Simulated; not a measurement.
# CH7GaSi: results and run times by method

CH7GaSi (SMILES [SiH3][CH2][GaH2]) has 10 atoms, and is taken here as neutral and with spin multiplicity 1. A run at the CCSD(T)/def2-TZVPP level (219 basis functions) took 2.2 min, on 2 threads of an Arm Neoverse V1.

Neighbour distances include: Ga–C 1.97 Å, Si–C 1.87 Å, Ga–H 1.57 Å, Si–H 1.49 Å. Single points, run with an electronic-structure code. Each run used 2 threads of an Arm Neoverse V1.

| Method | Basis | Energy (hartree) | Correlation energy (hartree) | HOMO–LUMO gap (eV) | Dipole (D) | Wall time | Notes |
| --- | --- | --- | --- | --- | --- | --- | --- |
| LDA | def2-TZVPP (219 functions) | −2252.04443 | – | 4.28 | – | 2.0 s |  |
| revPBE-D4 | def2-TZVPP (219 functions) | −2256.47099 | – | 4.54 | – | 3.3 s |  |
| B97M-V | def2-TZVPP (219 functions) | −2256.22898 | – | 4.84 | – | 16 s |  |
| r²SCAN-D4 | def2-TZVPP (219 functions) | −2256.60211 | – | 4.99 | 1.00 | 8.0 s | also forces |
| BHLYP-D4 | def2-TZVPP (219 functions) | −2256.62359 | – | 8.25 | – | 4.6 s |  |
| HSE06-D4 | def2-TZVPP (219 functions) | −2256.22998 | – | 5.67 | – | 4.8 s |  |
| PBE0-D4 | def2-TZVPP (219 functions) | −2256.24095 | – | 6.43 | – | 4.6 s |  |
| B2PLYP | def2-TZVPP (219 functions) | −2256.13490 | – | – | – | 8.0 s | 15 frozen orbitals |
| MP2 | def2-QZVPP (426 functions) | −2254.99867 | −0.81265 | – | – | 33 s | 15 frozen orbitals |
| RPA@PBE | def2-TZVPP (219 functions) | −2255.03414 | −0.95643 | – | – | 7.5 s | 15 frozen orbitals |
| CCSD(T) | def2-TZVPP (219 functions) | −2254.73983 | −0.60555 | – | – | 2.2 min | 15 frozen orbitals |

On like hardware and at like settings, B2PLYP/def2-TZVPP took about 4.1 times as long as LDA/def2-TZVPP, RPA@PBE/def2-TZVPP about 3.8 times and CCSD(T)/def2-TZVPP about 68 times. No ratio to LDA/def2-TZVPP is drawn for r²SCAN-D4/def2-TZVPP or MP2/def2-QZVPP, since the runs differ in settings.

The CCSD(T)/def2-TZVPP run was launched with `dft run in.yaml --threads 2 --pin off --events-out ev --progress --plain --max-ram 4352MiB`.

Times are wall-clock times, each measured once on a host shared with other jobs, which makes it rough. The times of the program are those of a development build of December 2026. Unless noted, its times include a search for a lower state from other starts. The results hold for the settings shown, and need not be converged.
